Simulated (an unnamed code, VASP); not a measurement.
# TlPSe3: PBEsol and r²SCAN

The system is a crystal of composition TlPSe3. A run at the r²SCAN level (10 atoms, 3×3×3 k mesh) took 9.2 min in VASP, with 1 MPI rank on an AMD EPYC 7R13 (Zen 3).

Starting cell: 10 atoms, space group Immm, edges of 7.220, 7.254 and 7.254 Å, angles of 110.1°, 60.2° and 119.8°, 28.35 Å³ per atom. Relaxation of the atoms, run with the unnamed code. Further output: DOS, Bader charges, populations and fields on a grid. Settings: plane waves to 420 eV with PAW; a 4×4×4 k mesh; no spin polarisation; started from an earlier run; PBEsol. Result: gap 0.57 eV.

Another cell: 10 atoms, space group Immm, edges of 7.206, 7.239 and 7.239 Å, angles of 110.1°, 60.2° and 119.8°, 28.17 Å³ per atom. Single point with forces and stress, computed with VASP 6.6.1. Settings: plane waves to 550 eV with PAW (P, Se, Tl_d); a 3×3×3 k mesh; no spin polarisation. r²SCAN took 9.2 min with 1 MPI rank on an AMD EPYC 7R13 (Zen 3). Result: gap 1.45 eV, pressure 4.4 GPa, largest force 1.761 eV/Å.

The forces show that the atoms are well away from equilibrium. The time of r²SCAN includes a first step with PBE, which took 2.2 min. A busy host probably lengthened the run of r²SCAN.

Each step of the r²SCAN run was launched with `mpirun -np 1 vasp_std > vasp.out`.

Each time is the wall time of a single run on a host shared with other jobs, which makes it rough. The unnamed code was a development build of December 2026. Gaps are read on the k mesh, which can miss the band edges. The results hold for the settings shown, and need not be converged.
